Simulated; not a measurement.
What LDA and CCSD(T) cost for C2H6ClNSi

C2H6ClNSi (SMILES CN(C)[Si]Cl) has 11 atoms, and is taken here as neutral and with spin multiplicity 1. A run at the CCSD(T)/def2-TZVPP level (261 basis functions) needed 3.2 min, on 4 threads of an Arm Neoverse V1.

Neighbour distances: Si–Cl 2.11 Å, Si–N 1.71 Å, C–N 1.44 to 1.45 Å, C–H 1.09 to 1.10 Å. Single points, computed with an electronic-structure code. Hardware for each run: 4 threads of an Arm Neoverse V1.

Method      Basis                       Energy (hartree)  Correlation energy (hartree)  HOMO–LUMO gap (eV)  Dipole (D)  Wall time  Notes
LDA         def2-TZVPP (261 functions)  −880.54989        –                             3.59                –           1.6 s
BLYP-D4     def2-TZVPP (261 functions)  −884.34435        –                             3.65                –           2.8 s
B97M-V      def2-TZVPP (261 functions)  −884.18682        –                             4.05                –           11 s
r²SCAN-D4   def2-TZVPP (261 functions)  −884.24996        –                             3.92                3.12        6.5 s      also forces
HSE06-D4    def2-TZVPP (261 functions)  −883.93809        –                             4.73                –           4.3 s
PBE0-D4     def2-TZVPP (261 functions)  −883.96047        –                             5.50                –           4.0 s
r²SCANh-D4  def2-TZVPP (261 functions)  −884.24083        –                             4.62                –           7.0 s
B2PLYP      def2-TZVPP (261 functions)  −884.01925        –                             –                   –           7.5 s      13 frozen orbitals
MP2         def2-QZVPP (491 functions)  −883.17243        −0.91937                      –                   –           31 s       13 frozen orbitals
RPA@PBE     def2-TZVPP (261 functions)  −883.59089        −1.42428                      –                   –           7.0 s      13 frozen orbitals
CCSD(T)     def2-TZVPP (261 functions)  −883.17121        −0.94612                      –                   –           3.2 min    13 frozen orbitals

At the same numerical settings on the same kind of machine, B2PLYP/def2-TZVPP took about 4.8 times as long as LDA/def2-TZVPP, RPA@PBE/def2-TZVPP about 4.5 times and CCSD(T)/def2-TZVPP about 120 times. No ratio to LDA/def2-TZVPP is drawn for r²SCAN-D4/def2-TZVPP or MP2/def2-QZVPP, since the runs differ in settings.

The CCSD(T)/def2-TZVPP run was launched with:
    dft run in.yaml --threads 4 --pin off --events-out ev --progress --plain --max-ram 10444MiB

Times are wall-clock times, each measured once on a shared host, where other jobs can slow it. The program was a development build of December 2026, and later builds may differ in speed. Unless noted, its times include a search for a lower state from other starts. The results hold for the settings shown, and need not be converged.
